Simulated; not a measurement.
# C3H4BCl2N: results and run times by method

C3H4BCl2N (SMILES N#CCC(Cl)BCl) has 11 atoms, and is taken here as neutral and with spin multiplicity 1. A run at the r²SCAN-D4/def2-SVP level (126 basis functions) took 3.6 s, on 2 threads of an Intel Xeon at 2.7 GHz.

Neighbour distances include: C–Cl 1.82 Å, B–Cl 1.68 Å, C–N 1.14 Å, C–C 1.44 to 1.53 Å. Single points, computed with an electronic-structure code. Hardware for each run: 2 threads of an Intel Xeon at 2.7 GHz.

| Method | Basis | Energy (hartree) | Wall time | Notes |
| --- | --- | --- | --- | --- |
| r²SCAN-D4 | def2-SVP (126 functions) | −1116.13220 | 3.6 s | no search from other starts |
| HF | STO-3G (47 functions) | −1101.83707 | 0.47 s |  |

No ratio is drawn from the two times, since the runs differ in settings.

The r²SCAN-D4/def2-SVP run was launched with `dft run input.yaml --threads 2 --pin off --max-ram 4350MiB --events-out events.jsonl --progress --plain --runs-dir runs`.

Each time is the wall time of a single run on a shared host, where other jobs can slow it. The program was a development build of December 2026, and later builds may differ in speed. Unless noted, its times include a search for a lower state from other starts. The results hold for the settings shown, and need not be converged.
